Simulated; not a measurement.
# How long does CCSD(T) take for CH2Cl3In?

CH2Cl3In (SMILES Cl[CH2][In]([Cl])[Cl]) has 7 atoms, and is taken here as neutral and with spin multiplicity 1. A run at the CCSD(T)/def2-SVP level (104 basis functions) took 5.4 s, on 2 threads of an Intel Xeon 6975P-C (Granite Rapids).

Neighbour distances: In–Cl 2.35 Å, In–C 2.16 Å, C–Cl 1.80 Å, C–H 1.10 Å. Single points, computed with an electronic-structure code. Settings: core potential. Each one ran with 2 threads of an Intel Xeon 6975P-C (Granite Rapids).
- PBE0 (def2-TZVPD, 249 functions; also forces): 7.2 s; energy −1609.70250 hartree, HOMO–LUMO gap 5.86 eV, dipole 3.38 D
- MP2 (def2-TZVPP, 235 functions; 20 frozen orbitals): 3.9 s; energy −1607.91271 hartree, correlation energy −1.01126 hartree
- CCSD(T) (def2-SVP, 104 functions; 20 frozen orbitals): 5.4 s; energy −1607.05841 hartree, correlation energy −0.68323 hartree

No ratio to PBE0/def2-TZVPD is drawn for MP2/def2-TZVPP or CCSD(T)/def2-SVP, since the runs differ in settings.

Another geometry was used too. Neighbour distances: In–Cl 2.31 Å, In–C 2.26 Å, C–Cl 1.76 Å, C–H 1.09 Å. Single point, run with an electronic-structure code. Settings: def2-SVP (104 functions); no search from other starts; core potential. r²SCAN-D4 took 1.1 s on 2 threads of an Intel Xeon 6975P-C (Granite Rapids). Result: energy −1609.63197 hartree, HOMO–LUMO gap 4.02 eV.

The CCSD(T)/def2-SVP run was launched with `dft run input.yaml --threads 2 --pin off --max-ram 4350MiB --events-out events.jsonl --progress --plain --runs-dir runs`.

Each time is the wall time of a single run on a host shared with other jobs, which makes it rough. The times of the program are those of a development build of December 2026. Unless noted, its times include a search for a lower state from other starts. Results belong to these settings; their convergence is not shown here.
